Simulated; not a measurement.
What B3LYP and PBE0 cost for NaAlH2S

NaAlH2S (SMILES [Na][S][AlH2]) has 5 atoms, and is taken here as neutral and with spin multiplicity 1. A geometry optimisation at the PBE0-D4/def2-TZVP level (118 basis functions) took 76 s, on 2 threads of an Arm Neoverse N1. Every run below took under five minutes.

Neighbour distances at the start: Al–S 2.11 Å, Na–S 2.44 Å, Al–H 1.55 Å. Geometry optimisations, computed with an electronic-structure code.

Method      Basis                      Energy (hartree)  Dipole (D)  Wall time  Hardware
B3LYP       def2-SVP (61 functions)    −803.98253        7.35        34 s       1 thread, Arm Neoverse V2
PBE0-D4     def2-TZVP (118 functions)  −803.85748        7.42        76 s       2 threads, Arm Neoverse N1
r²SCANh-D4  def2-SVP (61 functions)    −803.84482        7.69        68 s       1 thread, Intel Xeon Platinum 8488C (Sapphire Rapids)

No ratio to B3LYP/def2-SVP is drawn for PBE0-D4/def2-TZVP or r²SCANh-D4/def2-SVP, since the runs differ in hardware and settings.

The PBE0-D4/def2-TZVP run was launched with:
    dft run in.yaml --threads 2 --pin off --events-out ev --progress --plain --max-ram 4352MiB

Times are wall-clock times, each measured once on a host shared with other jobs, which makes it rough. The program was a development build of December 2026, and later builds may differ in speed. Unless noted, its times include a search for a lower state from other starts. The results hold for the settings shown, and need not be converged.
